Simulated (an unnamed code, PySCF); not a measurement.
# What BP86 and PBE0 cost for C6H9NS

C6H9NS (SMILES [H]N=CC1CCC(=S)C1) has 17 atoms, and is taken here as neutral and with spin multiplicity 1. A TDDFT calculation at the PBE0/def2-SVPD level (239 basis functions) finished in 39 s in PySCF, on 1 thread of an Arm Neoverse V1.

Neighbour distances include: C–S 1.62 Å, C–N 1.25 Å, C–C 1.50 to 1.54 Å, N–H 1.02 Å. TDDFT calculations with polarisability, computed with PySCF 2.14.0 (with in-house routines). Settings: density fitting. Hardware for each run: 1 thread of an Arm Neoverse V1.
- BP86 (pcSseg-0, 94 functions; 3 singlets and 2 triplets): 16 s; lowest singlet excitation 2.35 eV, HOMO–LUMO gap 2.13 eV
- PBE0 (def2-SVPD, 239 functions; 6 singlets and 2 triplets): 39 s; lowest singlet excitation 2.45 eV, HOMO–LUMO gap 4.20 eV

No ratio is drawn from the two times, since the runs differ in settings.

Another geometry was used too. Neighbour distances include: C–S 1.62 Å, C–N 1.25 Å, C–C 1.49 to 1.54 Å, N–H 1.02 Å. Single point, run with the unnamed code. Settings: def2-SVP (161 functions); no search from other starts. r²SCAN-D4 result: energy −686.43436 hartree.

The r²SCAN-D4/def2-SVP run was launched with `dft run input.yaml --threads 4 --pin off --max-ram 7830MiB --events-out events.jsonl --progress --plain --runs-dir runs`.

Times are wall-clock times, each measured once on a host shared with other jobs, which makes it rough. The results hold for the settings shown, and need not be converged.
